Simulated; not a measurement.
# C3H5F2In at 2 levels of theory: results, times and hardware

C3H5F2In (SMILES C=C(F)[CH2][InH][F]) has 11 atoms, and is taken here as neutral and with spin multiplicity 1. A run at the r²SCAN-D4/def2-SVP level (121 basis functions) needed 2.5 s, on 2 threads of an Arm Neoverse V2. Every run below took under ten seconds.

Neighbour distances include: In–F 1.97 Å, In–C 2.26 Å, C–F 1.38 Å, C–C 1.32 to 1.46 Å. Single points, computed with an electronic-structure code. Each run used 2 threads of an Arm Neoverse V2.

| Method | Basis | Energy (hartree) | HOMO–LUMO gap (eV) | Wall time | Notes |
| --- | --- | --- | --- | --- | --- |
| r²SCAN-D4 | def2-SVP (121 functions) | −506.79931 | 4.32 | 2.5 s | no search from other starts; core potential |
| HF | STO-3G (57 functions) | −5994.03220 | – | 0.46 s |  |

No cost ratio is given, since the runs differ in settings.

The r²SCAN-D4/def2-SVP run was launched with `dft run input.yaml --threads 2 --pin off --max-ram 5220MiB --events-out events.jsonl --progress --plain --runs-dir runs`.

Times are wall-clock times, each measured once on a shared host, where other jobs can slow it. The times of the program are those of a development build of December 2026. Unless noted, its times include a search for a lower state from other starts. Results belong to these settings; their convergence is not shown here.
